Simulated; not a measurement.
# TaO3 at 2 levels of theory: results, times and hardware

The system is a crystal of composition TaO3. A relaxation of cell and atoms at the r²SCAN level (8 atoms, 6×6×4 k mesh) took 5.6 min, on 1 thread of an Arm Neoverse V2. Every run below took under ten minutes.

Starting cell: 8 atoms, space group P6_3/mmc, edges of 5.648, 5.648 and 4.533 Å, angles of 90°, 90° and 120°, 15.66 Å³ per atom. Relaxations of cell and atoms, computed with an electronic-structure code. Further output: populations. Settings: a 6×6×4 k mesh; spin-polarised.

| Method | Basis | Relaxed volume (Å³/atom) | Gap (eV) | Net moment (μB) | Wall time | Hardware |
| --- | --- | --- | --- | --- | --- | --- |
| PBE | PAW, 420 eV | 8.80 | none | 1.84 | 71 s | 1 thread, Intel Xeon 6975P-C (Granite Rapids) |
| r²SCAN | PAW, 500 eV | 8.55 | none | 2.00 | 5.6 min | 1 thread, Arm Neoverse V2 |

No ratio is drawn from the two times, since the runs differ in hardware and settings.

The r²SCAN run was launched with `dft run input.yaml --threads 1 --pin off --max-ram 3072MiB --backend cpu --events-out ev --progress --plain --runs-dir out`.

Each time is the wall time of a single run on a host shared with other jobs, which makes it rough. The times of the program are those of a development build of December 2026. Some runs may not have reached the lowest state. Results belong to these settings; their convergence is not shown here.
